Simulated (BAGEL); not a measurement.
# How long does B3LYP take for C3H4NS?

C3H4NS (SMILES C=NC=C[S-]) has 9 atoms, and is taken here with a charge of −1 and with spin multiplicity 1. A run at the B3LYP/def2-SVP level (94 basis functions) took 12 s in BAGEL, on 1 thread of an Arm Neoverse V1. Every run below took under a minute.

Neighbour distances: C–S 1.69 Å, C–N 1.28 to 1.36 Å, C–C 1.37 Å, C–H 1.09 Å. Single points, computed with BAGEL 1.2.2. Settings: def2-SVP (94 functions); density fitting with qzvpp-jkfit. Each run used 1 thread of an Arm Neoverse V1.
- HF: 2.1 s; energy −567.61289 hartree, HOMO–LUMO gap 9.72 eV
- B3LYP: 12 s; energy −569.42310 hartree, HOMO–LUMO gap 3.93 eV
- PBE0: 11 s; energy −569.06384 hartree, HOMO–LUMO gap 4.29 eV

No ratio to HF is drawn for B3LYP or PBE0, because of a very short run. The highest filled level lies above zero in at least one run, where the extra charge is then held only by the finite basis.

The B3LYP run was launched with `BAGEL_NUM_THREADS=1 BAGEL dft.json > dft.out`.

Each time is the wall time of a single run on a shared host, where other jobs can slow it. Results belong to these settings; their convergence is not shown here.
